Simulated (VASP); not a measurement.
# Timings for CaMg7O8: PBEsol, HSE06 and more

The system is a periodic cell of composition CaMg7O8. A run at the HSE06 level (64 atoms, 1×1×1 k mesh) needed 15 min in VASP, with 1 MPI rank on an AMD EPYC 7R13 (Zen 3).

Cell: 64 atoms, space group Cm, edges of 8.597 Å, angles of 90°, 9.93 Å³ per atom. Single points with forces and stress, computed with VASP 6.6.1. Settings: plane waves to 520 eV with PAW (Ca_sv, Mg, O); no spin polarisation.
- PBEsol (1×1×1 shifted mesh; symmetry off; also fields on a grid): 15 min with 1 MPI rank on an AMD EPYC 7R43 (Zen 3); gap 5.38 eV, pressure −0.3 GPa, largest force 0.069 eV/Å
- r²SCAN (1×1×1 mesh): 7.2 min with 1 MPI rank on an AMD EPYC (Zen 5); gap 5.31 eV, pressure −1.0 GPa, largest force 0.259 eV/Å
- HSE06 (1×1×1 mesh; PRECFOCK = Fast; also fields on a grid): 15 min with 1 MPI rank on an AMD EPYC 7R13 (Zen 3); gap 6.18 eV, pressure −0.9 GPa, largest force 0.165 eV/Å

No ratio to PBEsol is drawn for r²SCAN or HSE06, since the runs differ in hardware and settings. The times of r²SCAN and HSE06 include a first step with PBE, which took 1.9 min and 3.0 min. A busy host probably lengthened the run of PBEsol.

Each step of the HSE06 run was launched with `mpirun -np 1 vasp_gam > vasp.out`.

Times are wall-clock times, each measured once on a host shared with other jobs, which makes it rough. Gaps are read on the k mesh, which can miss the band edges. The 1×1×1 mesh is coarse, and a denser one would cost more. The results hold for the settings shown, and need not be converged.
